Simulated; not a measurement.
# How long does CCSD(T) take for MoS2?

MoS2 has 3 atoms, and is taken here with a charge of −1 and with spin multiplicity 4, which need not be its ground state. A run at the CCSD(T)/def2-TZVPPD level (158 basis functions) took 14 s, on 4 threads of an AMD EPYC 9B14, building on an earlier run. Every run below took under a minute.

Neighbour distances: Mo–S 2.17 Å. Single points, run with an electronic-structure code. Settings: unrestricted; no search from other starts. Hardware for each run: 4 threads of an AMD EPYC 9B14.

| Method | Basis | Energy (hartree) | Correlation energy (hartree) | Wall time | Notes |
| --- | --- | --- | --- | --- | --- |
| LDA | def2-TZVPD (132 functions) | −861.88717 | – | 0.70 s | core potential; started from an earlier run |
| PBE-D4 | def2-TZVPD (132 functions) | −864.44035 | – | 1.2 s | core potential; started from an earlier run |
| B97M-V | def2-TZVPD (132 functions) | −864.54144 | – | 4.9 s | core potential; started from an earlier run |
| r²SCAN-D4 | def2-TZVPD (132 functions) | −864.73358 | – | 2.6 s | core potential; started from an earlier run |
| HF | STO-3G (45 functions) | −4722.22385 | – | 0.80 s |  |
| CAM-B3LYP-D4 | def2-TZVPD (132 functions) | −864.70525 | – | 2.2 s | core potential; started from an earlier run |
| HSE06-D4 | def2-TZVPD (132 functions) | −864.43959 | – | 1.8 s | core potential; started from an earlier run |
| PBE0-D4 | def2-TZVPD (132 functions) | −864.45440 | – | 1.6 s | core potential; started from an earlier run |
| MP2 | def2-TZVPD (132 functions) | −863.47337 | −0.72175 | 1.2 s | 10 frozen orbitals; core potential; started from an earlier run |
| RPA@PBE | def2-TZVPD (132 functions) | −863.80264 | −1.11700 | 2.0 s | 10 frozen orbitals; core potential; started from an earlier run |
| CCSD(T) | def2-TZVPPD (158 functions) | −863.62182 | −0.86744 | 14 s | 10 frozen orbitals; core potential; started from an earlier run |

No ratio to PBE-D4/def2-TZVPD is drawn for the higher levels, because of different settings or a start from an earlier run. The highest filled level lies above zero in at least one run, where the extra charge is then held only by the finite basis. ⟨S²⟩ of the unrestricted determinant reaches 4.48, against 3.75 for a pure spin state.

The CCSD(T)/def2-TZVPPD run was launched with `dft run in.yaml --threads 4 --pin off --events-out ev --progress --plain --max-ram 3916MiB`.

Times are wall-clock times, each measured once on a shared host, where other jobs can slow it. The program was a development build of December 2026, and later builds may differ in speed. The results hold for the settings shown, and need not be converged.
